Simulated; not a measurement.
# What PBE and CCSD(T) cost for C3HO

C3HO has 5 atoms, and is taken here with a charge of −1 and with spin multiplicity 1. A run at the CCSD(T)/def2-TZVPPD level (168 basis functions) finished in 28 s, on 2 threads of an Arm Neoverse V1. Every run below took under a minute.

Neighbour distances: C–O 1.35 Å, C–C 1.26 to 1.38 Å, O–H 0.98 Å. Single points, run with an electronic-structure code. Settings: def2-TZVPPD (168 functions). Hardware for each run: 2 threads of an Arm Neoverse V1.

| Method | Energy (hartree) | Correlation energy (hartree) | HOMO–LUMO gap (eV) | Wall time | Notes |
| --- | --- | --- | --- | --- | --- |
| PBE-D4 | −189.85649 | – | – | 1.4 s |  |
| r²SCAN-D4 | −189.96592 | – | – | 2.8 s |  |
| B3LYP-D4 | −190.08478 | – | – | 2.0 s |  |
| PBE0-D4 | −189.84839 | – | 4.13 | 1.8 s |  |
| ωB97M-V | −190.01722 | – | – | 6.0 s |  |
| CCSD(T) | −189.69127 | −0.73034 | – | 28 s | 4 frozen orbitals |

With matching settings and hardware, r²SCAN-D4 took about 2.1 times as long as PBE-D4, ωB97M-V about 4.5 times and CCSD(T) about 20 times.

The CCSD(T) run was launched with `dft run in.yaml --threads 2 --pin off --events-out ev --progress --plain --max-ram 4352MiB`.

Each time is the wall time of a single run on a host shared with other jobs, which makes it rough. The program was a development build of December 2026, and later builds may differ in speed. Unless noted, its times include a search for a lower state from other starts. The results hold for the settings shown, and need not be converged.
